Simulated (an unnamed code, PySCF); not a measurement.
# What CCSD(T) cost for C4H4FNO2

C4H4FNO2 (SMILES FCOc1cocn1) has 12 atoms, and is taken here as neutral and with spin multiplicity 1. A run at the CCSD(T)/def2-SVP level (132 basis functions) took 21 s in the unnamed code, on 4 threads of an Arm Neoverse V2.

Neighbour distances include: C–F 1.37 Å, C–O 1.33 to 1.38 Å, C–N 1.29 to 1.37 Å, C–C 1.37 Å. NMR calculations with field gradients, computed with PySCF 2.14.0 (with in-house routines). Settings: pcSseg-1 (156 functions); density fitting. Each run used 1 thread of an Intel Xeon Platinum 8488C (Sapphire Rapids).

| Method | Mean C shielding (ppm) | Mean H shielding (ppm) | HOMO–LUMO gap (eV) | Notes |
| --- | --- | --- | --- | --- |
| PW91 | 47.0 | 24.58 | 4.53 | also a triplet excitation |
| PBE0 | 51.5 | 24.67 | 6.65 |  |

Another geometry was used too. Neighbour distances include: C–F 1.37 Å, C–O 1.34 to 1.40 Å, C–N 1.30 to 1.37 Å, C–C 1.37 Å. Single points, run with the unnamed code. Hardware for each run: 4 threads of an Arm Neoverse V2.

| Method | Basis | Energy (hartree) | Correlation energy (hartree) | Wall time | Notes |
| --- | --- | --- | --- | --- | --- |
| MP2 | def2-TZVPP (304 functions) | −459.09930 | −1.53970 | 6.3 s | 8 frozen orbitals |
| CCSD(T) | def2-SVP (132 functions) | −458.31653 | −1.30003 | 21 s | 8 frozen orbitals |

No ratio is drawn from the two times, since the runs differ in settings.

Another geometry was used too. Neighbour distances include: C–F 1.35 Å, C–O 1.33 to 1.40 Å, C–N 1.30 to 1.37 Å, C–C 1.37 Å. Single point, computed with the unnamed code. Settings: def2-SVP (132 functions); no search from other starts. r²SCAN-D4 took 1.4 s on 4 threads of an Arm Neoverse V2. Result: energy −459.25663 hartree.

The CCSD(T)/def2-SVP run was launched with `dft run input.yaml --threads 4 --pin off --max-ram 7830MiB --events-out events.jsonl --progress --plain --runs-dir runs`.

Each time is the wall time of a single run on a shared host, where other jobs can slow it. The times of the unnamed code are those of a development build of December 2026. Unless noted, its times include a search for a lower state from other starts. Results belong to these settings; their convergence is not shown here.
